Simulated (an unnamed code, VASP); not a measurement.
InSi63H: results and run times by method

The system is a supercell of composition InSi63H. A run at the HSE06 level (65 atoms, 1×1×1 k mesh) needed 30 s in the unnamed code, on one NVIDIA H100 GPU and 2 threads of an AMD EPYC 7R13 (Zen 3).

Cell: 65 atoms, edges of 10.866 Å, angles of 90°, 19.74 Å³ per atom. Single points with forces, populations and analysis of states, computed with the unnamed code. Settings: no spin polarisation. Each run used one NVIDIA H100 GPU and 2 threads of an AMD EPYC 7R13 (Zen 3).

Method  Basis        k mesh         Gap (eV)  Largest force (eV/Å)  Wall time  Notes
LDA     PAW, 420 eV  1×1×1 shifted  0.87      0.084                 4.2 s      symmetry off
PBE     PAW, 420 eV  1×1×1 shifted  0.96      0.138                 4.2 s      symmetry off
r²SCAN  PAW, 500 eV  1×1×1 shifted  1.18      0.312                 8.5 s      symmetry off
HSE06   PAW, 420 eV  1×1×1          1.12      0.674                 30 s
PBE0    PAW, 420 eV  1×1×1 shifted  2.26      0.318                 30 s       symmetry off

No ratio to PBE is drawn for r²SCAN, HSE06 or PBE0, because of different settings or a GPU on a shared host. From PBE to PBE0 the gap goes from 0.96 to 2.26 eV.

The cell is the same as above. Single points with forces and stress, computed with VASP 6.6.1. Settings: no spin polarisation.

Method  Basis                      k mesh         Gap (eV)  Pressure (GPa)  Largest force (eV/Å)  Notes
PBE     PAW (H, In_d, Si), 400 eV  1×1×1 shifted  0.96      3.1             0.332                 symmetry off
r²SCAN  PAW (H, In_d, Si), 440 eV  1×1×1 shifted  1.19      1.7             0.322                 symmetry off; also fields on a grid
HSE06   PAW (H, In_d, Si), 400 eV  1×1×1          1.14      2.1             0.680                 PRECFOCK = Fast

The HSE06 (unnamed code) run was launched with:
    dft run in.yaml --threads 2 --pin off --max-ram 20900MiB --runs-dir r --events-out ev --progress --plain --backend cuda --devices 0, --max-vram 18GiB

Times are wall-clock times, each measured once on a host shared with other jobs, which makes it rough. Other jobs may have used the GPU too. The times of the unnamed code are those of a development build of December 2026. Gaps lie between the cell's highest filled and lowest empty level on the k mesh. The results hold for the settings shown, and need not be converged.
